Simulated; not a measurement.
# The cost of calculations on BeF2

The system is a crystal of composition BeF2. A run at the r²SCAN level (12 atoms, 6×6×6 k mesh) needed 4.6 min, on 1 thread of an Arm Neoverse V1. Every run below took under five minutes.

Cell: 12 atoms, space group I-42m, edges of 6.465 Å, angles of 98.1°, 98.1° and 136°, 14.50 Å³ per atom. Single points, computed with an electronic-structure code. Settings: a 6×6×6 k mesh; no spin polarisation. Hardware for each run: 1 thread of an Arm Neoverse V1.

| Method | Basis | Gap (eV) | Pressure (GPa) | Largest force (eV/Å) | Wall time | Notes |
| --- | --- | --- | --- | --- | --- | --- |
| PBE | PAW, 420 eV | 7.92 | – | – | 42 s | started from an earlier run; also analysis of states |
| r²SCAN | PAW, 500 eV | 8.80 | −2.4 | 0.150 | 4.6 min | also forces, stress, bands on a path, DOS and populations |

No cost ratio is given, since the runs differ in settings.

The r²SCAN run was launched with `dft run input.yaml --threads 1 --pin off --max-ram 2560MiB --backend cpu --events-out ev --progress --plain --runs-dir out`.

Times are wall-clock times, each measured once on a host shared with other jobs, which makes it rough. The program was a development build of December 2026, and later builds may differ in speed. Gaps are read on the k mesh, which can miss the band edges. Results belong to these settings; their convergence is not shown here.
